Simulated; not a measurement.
# How long does CCSDT(Q) take for CGa?

CGa has 2 atoms, and is taken here with a charge of −1 and with spin multiplicity 5, which need not be its ground state. A run at the CCSDT(Q)/aug-cc-pVTZ level (105 basis functions) needed 17 s, on one NVIDIA H100 GPU and 2 threads of an AMD EPYC 7R13 (Zen 3).

Neighbour distances: Ga–C 1.89 Å. Single points, run with an electronic-structure code.

| Method | Basis | Energy (hartree) | Correlation energy (hartree) | Wall time | Hardware | Notes |
| --- | --- | --- | --- | --- | --- | --- |
| PBE | aug-cc-pVTZ (105 functions) | −1962.46707 | – | 4.3 s | 1 × NVIDIA H100 + 2 threads, AMD EPYC 7R13 (Zen 3) | unrestricted |
| r²SCAN | aug-cc-pVTZ (105 functions) | −1962.77616 | – | 3.6 s | 1 × NVIDIA H100 + 2 threads, AMD EPYC 7R13 (Zen 3) | unrestricted |
| HF | aug-cc-pVTZ (105 functions) | −1961.00902 | – | 13 s | 1 thread, AMD EPYC 7R13 (Zen 3) | unrestricted |
| B3LYP | aug-cc-pVTZ (105 functions) | −1962.85950 | – | 3.3 s | 1 × NVIDIA H100 + 2 threads, AMD EPYC 7R13 (Zen 3) | unrestricted |
| PBE0 | aug-cc-pVTZ (105 functions) | −1962.50584 | – | 6.0 s | 1 × NVIDIA H100 + 2 threads, AMD EPYC 7R13 (Zen 3) | unrestricted |
| ωB97M-V | aug-cc-pVTZ (105 functions) | −1962.68490 | – | 6.5 s | 1 × NVIDIA H100 + 2 threads, AMD EPYC 7R13 (Zen 3) | unrestricted |
| B2PLYP | aug-cc-pVTZ (105 functions) | −1962.35492 | – | 8.0 s | 1 × NVIDIA H100 + 2 threads, AMD EPYC 7R13 (Zen 3) | 15 frozen orbitals; unrestricted |
| RPA@PBE | aug-cc-pVTZ (105 functions) | −1961.28674 | −0.31546 | 3.6 s | 1 × NVIDIA H100 + 2 threads, AMD EPYC 7R13 (Zen 3) | 15 frozen orbitals; unrestricted |
| CCSD(T) | aug-cc-pVTZ (105 functions) | −1961.18611 | −0.17706 | 17 s | 1 × NVIDIA H100 + 2 threads, AMD EPYC 7R13 (Zen 3) | 15 frozen orbitals; unrestricted |
| CCSDT | def2-mTZVP (55 functions) | −1961.10175 | −0.15658 | 49 s | 1 thread, Intel Xeon at 2.5 GHz | 15 frozen orbitals; restricted open-shell |
| CCSDT(Q) | aug-cc-pVTZ (105 functions) | −1961.18844 | −0.17939 | 17 s | 1 × NVIDIA H100 + 2 threads, AMD EPYC 7R13 (Zen 3) | 15 frozen orbitals; unrestricted |

No ratio to PBE/aug-cc-pVTZ is drawn for the higher levels, because of different hardware or settings or searches for a lower state. The highest filled level lies above zero in at least one run, where the extra charge is then held only by the finite basis. CCSDT(Q)/aug-cc-pVTZ lies 2.33 millihartree below CCSD(T)/aug-cc-pVTZ. The T1 diagnostic reaches 0.058, so coupled cluster is less dependable here than usual.

The CCSDT(Q)/aug-cc-pVTZ run was launched with `dft run in.yaml --threads 2 --pin off --events-out ev --progress --plain --max-ram 23808MiB --backend cuda --devices 0, --max-vram 18GiB`.

Times are wall-clock times, each measured once on a host shared with other jobs, which makes it rough. Other jobs may have used the GPU too. The program was a development build of December 2026, and later builds may differ in speed. Unless noted, its times include a search for a lower state from other starts. The results hold for the settings shown, and need not be converged.
